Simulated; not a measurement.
KNaNO2 at 7 levels of theory: results, times and hardware

KNaNO2 has 5 atoms, and is taken here with a charge of −1 and with spin multiplicity 1. A run at the CCSD(T)/def2-SVP level (81 basis functions) finished in 16 s, on 1 thread of an Intel Xeon at 2.5 GHz (Skylake/Cascade Lake). Every run below took under a minute.

Neighbour distances: K–Na 3.10 Å, Na–O 2.80 Å, Na–N 2.38 Å, N–O 1.27 to 1.28 Å. Single points, run with an electronic-structure code. Each run used 1 thread of an Intel Xeon at 2.5 GHz (Skylake/Cascade Lake).

Method            Basis                       Energy (hartree)  Correlation energy (hartree)  Wall time  Notes
BLYP-D4           def2-TZVPD (188 functions)  −967.48694        –                             14 s
HF                def2-TZVPD (188 functions)  −965.19630        –                             17 s
B3LYP-D3(BJ)      def2-TZVPD (188 functions)  −967.52295        –                             17 s
HSE06-D3(BJ)-ATM  def2-TZVPD (188 functions)  −966.97522        –                             18 s
ωB97X             def2-TZVPD (188 functions)  −967.41677        –                             38 s
MP2               def2-TZVPD (188 functions)  −966.24845        −1.05211                      28 s       9 frozen orbitals
CCSD(T)           def2-SVP (81 functions)     −965.45381        −0.65666                      16 s       9 frozen orbitals

At the same numerical settings on the same kind of machine, HSE06-D3(BJ)-ATM/def2-TZVPD took about 1.3 times as long as BLYP-D4/def2-TZVPD. No ratio to BLYP-D4/def2-TZVPD is drawn for MP2/def2-TZVPD or CCSD(T)/def2-SVP, because of different settings or searches for a lower state.

The CCSD(T)/def2-SVP run was launched with:
    dft run input.yaml --threads 1 --pin off --max-ram 2610MiB --events-out events.jsonl --progress --plain --runs-dir runs

Times are wall-clock times, each measured once on a shared host, where other jobs can slow it. The times of the program are those of a development build of December 2026. Unless noted, its times include a search for a lower state from other starts. Results belong to these settings; their convergence is not shown here.
